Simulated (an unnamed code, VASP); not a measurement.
The cost of calculations on ZrPt3

The system is a crystal of composition ZrPt3. A run at the HSE06 level (4 atoms, 4×4×4 k mesh) took 44 min in VASP, with 1 MPI rank on an Intel Xeon Platinum 8375C (Ice Lake).

Cell: 4 atoms, space group Pm-3m, edges of 3.990 Å, angles of 90°, 15.88 Å³ per atom. Single points, run with VASP 6.6.1. Settings: no spin polarisation.

Method  Basis                    k mesh  Gap (eV)  Pressure (GPa)  Wall time  Hardware
PBE     PAW (Pt, Zr_sv), 520 eV  9×9×9   none      10.2            80 s       1 MPI rank, AMD EPYC 7R43 (Zen 3)
r²SCAN  PAW (Pt, Zr_sv), 550 eV  5×5×5   none      6.6             2.0 min    1 MPI rank, Intel Xeon Platinum 8259CL (Cascade Lake)
HSE06   PAW (Pt, Zr_sv), 400 eV  4×4×4   none      4.0             44 min     1 MPI rank, Intel Xeon Platinum 8375C (Ice Lake)

No ratio to PBE is drawn for r²SCAN or HSE06, since the runs differ in hardware and settings. The times of r²SCAN and HSE06 include a first step with PBE, which took 25 s and 12 s.

The starting cell is the same as above. Relaxations of cell and atoms, computed with the unnamed code. Further output: fields on a grid. Settings: a 10×10×10 k mesh; no spin polarisation.

Method  Basis        Relaxed volume (Å³/atom)  Gap (eV)  Hardware
PBEsol  PAW, 420 eV  15.96                     none      4 threads, Arm Neoverse V1
r²SCAN  PAW, 500 eV  16.27                     none      1 thread, Arm Neoverse V2

Each step of the HSE06 run was launched with:
    mpirun -np 1 vasp_std > vasp.out

Each time is the wall time of a single run on a shared host, where other jobs can slow it. The results hold for the settings shown, and need not be converged.
